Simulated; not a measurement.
Ge2H7F at 2 levels of theory: results, times and hardware

Ge2H7F has 10 atoms, and is taken here as neutral and with spin multiplicity 1. A geometry optimisation at the B3LYP/def2-mTZVP level (112 basis functions) needed 73 s, on 4 threads of an Arm Neoverse V1. Every run below took under five minutes.

Neighbour distances at the start: Ge–Ge 2.44 Å, Ge–H 1.53 to 1.55 Å, F–H 0.93 Å. No bond of normal length joins Ge2H6 and HF, which come within 1.86 Å. Geometry optimisation, run with an electronic-structure code. Settings: def2-mTZVP (112 functions). B3LYP took 73 s on 4 threads of an Arm Neoverse V1. Result: energy −4258.18076 hartree, dipole 3.05 D.

Neighbour distances at the start: Ge–Ge 2.45 Å, Ge–H 1.53 to 1.55 Å, F–H 0.91 Å. No bond of normal length joins Ge2H6 and HF, which come within 1.87 Å. Geometry optimisation, run with an electronic-structure code. Settings: def2-mTZVP (112 functions). HF took 51 s on 2 threads of an Arm Neoverse V1. Result: energy −4254.25919 hartree, dipole 2.16 D.

The B3LYP run was launched with:
    dft run input.yaml --threads 4 --pin off --max-ram 5120MiB --backend cpu --events-out ev --progress --plain --runs-dir out

Times are wall-clock times, each measured once on a host shared with other jobs, which makes it rough. The program was a development build of December 2026, and later builds may differ in speed. Unless noted, its times include a search for a lower state from other starts. The results hold for the settings shown, and need not be converged.
